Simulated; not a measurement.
# How long does r²SCAN take for C2FO2?

C2FO2 has 5 atoms, and is taken here with a charge of −1 and with spin multiplicity 1. A run at the r²SCAN-D4/def2-SVPD level (109 basis functions) needed 1.5 s, on 2 threads of an Arm Neoverse V1. Every run below took under ten seconds.

Neighbour distances: C–F 1.52 Å, C–O 1.18 to 1.21 Å. No bond of normal length joins CFO and CO, which come within 1.84 Å. Single points, computed with an electronic-structure code. Each one ran with 2 threads of an Arm Neoverse V1.
- r²SCAN-D4 (def2-SVPD, 109 functions; no search from other starts): 1.5 s; energy −326.07824 hartree
- HF (STO-3G, 25 functions): 0.10 s; energy −320.28688 hartree

No cost ratio is given, since the runs differ in settings.

The r²SCAN-D4/def2-SVPD run was launched with `dft run input.yaml --threads 2 --pin off --max-ram 4350MiB --events-out events.jsonl --progress --plain --runs-dir runs`.

Each time is the wall time of a single run on a shared host, where other jobs can slow it. The program was a development build of December 2026, and later builds may differ in speed. Unless noted, its times include a search for a lower state from other starts. The results hold for the settings shown, and need not be converged.
